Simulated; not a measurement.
How long does CCSD(T) take for GaBH4O?

GaBH4O (SMILES [BH2][GaH][OH]) has 7 atoms, and is taken here as neutral and with spin multiplicity 1. A run at the CCSD(T)/def2-TZVPP level (166 basis functions) took 32 s, on 2 threads of an Arm Neoverse V2. Every run below took under a minute.

Neighbour distances include: Ga–O 1.80 Å, Ga–B 2.08 Å, Ga–H 1.57 Å, O–H 0.96 Å. Single points, computed with an electronic-structure code. Hardware for each run: 2 threads of an Arm Neoverse V2.

Method     Basis                       Energy (hartree)  Correlation energy (hartree)  HOMO–LUMO gap (eV)  Dipole (D)  Wall time  Notes
LDA        def2-TZVPP (166 functions)  −2023.46150       –                             2.66                –           0.96 s
revPBE-D4  def2-TZVPP (166 functions)  −2027.19027       –                             2.92                –           2.4 s
B97M-V     def2-TZVPP (166 functions)  −2026.97158       –                             3.44                –           6.5 s
r²SCAN-D4  def2-TZVPP (166 functions)  −2027.28517       –                             3.46                1.97        3.4 s      also forces
BHLYP-D4   def2-TZVPP (166 functions)  −2027.28234       –                             7.21                –           2.5 s
HSE06-D4   def2-TZVPP (166 functions)  −2026.97331       –                             4.27                –           2.8 s
PBE0-D4    def2-TZVPP (166 functions)  −2026.97981       –                             5.05                –           1.9 s
B2PLYP     def2-TZVPP (166 functions)  −2026.91138       –                             –                   –           3.7 s      11 frozen orbitals
MP2        def2-QZVPP (323 functions)  −2026.04558       −0.84806                      –                   –           12 s       11 frozen orbitals
RPA@PBE    def2-TZVPP (166 functions)  −2026.03525       −0.93741                      –                   –           4.1 s      11 frozen orbitals
CCSD(T)    def2-TZVPP (166 functions)  −2025.76685       −0.61503                      –                   –           32 s       11 frozen orbitals

On like hardware and at like settings, B2PLYP/def2-TZVPP took about 1.6 times as long as revPBE-D4/def2-TZVPP, RPA@PBE/def2-TZVPP about 1.7 times and CCSD(T)/def2-TZVPP about 14 times. No ratio to revPBE-D4/def2-TZVPP is drawn for r²SCAN-D4/def2-TZVPP or MP2/def2-QZVPP, since the runs differ in settings.

The CCSD(T)/def2-TZVPP run was launched with:
    dft run in.yaml --threads 2 --pin off --events-out ev --progress --plain --max-ram 4352MiB

Times are wall-clock times, each measured once on a host shared with other jobs, which makes it rough. The times of the program are those of a development build of December 2026. Unless noted, its times include a search for a lower state from other starts. The results hold for the settings shown, and need not be converged.
